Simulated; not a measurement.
How long does CCSD(T) take for C3H4FGeNO?

C3H4FGeNO (SMILES Fc1nc[c]([GeH3])o1) has 11 atoms, and is taken here as neutral and with spin multiplicity 1. A run at the CCSD(T)/def2-SVP level (136 basis functions) needed 75 s, on 2 threads of an Intel Xeon at 2.5 GHz (Skylake/Cascade Lake). Every run below took under five minutes.

Neighbour distances include: Ge–C 1.95 Å, C–F 1.30 Å, C–O 1.33 to 1.39 Å, C–N 1.28 to 1.39 Å. Single points, computed with an electronic-structure code. Each one ran with 2 threads of an Intel Xeon at 2.5 GHz (Skylake/Cascade Lake).

Method   Basis                       Energy (hartree)  Correlation energy (hartree)  Wall time  Notes
MP2      def2-TZVPP (290 functions)  −2421.54576       −1.39365                      28 s       15 frozen orbitals
CCSD(T)  def2-SVP (136 functions)    −2420.68041       −1.20175                      75 s       15 frozen orbitals

No cost ratio is given, since the runs differ in settings.

Another geometry was used too. Neighbour distances include: Ge–C 1.93 Å, C–F 1.31 Å, C–O 1.33 to 1.37 Å, C–N 1.28 to 1.37 Å. Single point, computed with an electronic-structure code. Settings: def2-SVP (136 functions); no search from other starts. r²SCAN-D4 took 4.5 s on 2 threads of an Intel Xeon at 2.5 GHz (Skylake/Cascade Lake). Result: energy −2422.81042 hartree, HOMO–LUMO gap 5.24 eV.

The CCSD(T)/def2-SVP run was launched with:
    dft run input.yaml --threads 2 --pin off --max-ram 5220MiB --events-out events.jsonl --progress --plain --runs-dir runs

Times are wall-clock times, each measured once on a host shared with other jobs, which makes it rough. The program was a development build of December 2026, and later builds may differ in speed. Unless noted, its times include a search for a lower state from other starts. The results hold for the settings shown, and need not be converged.
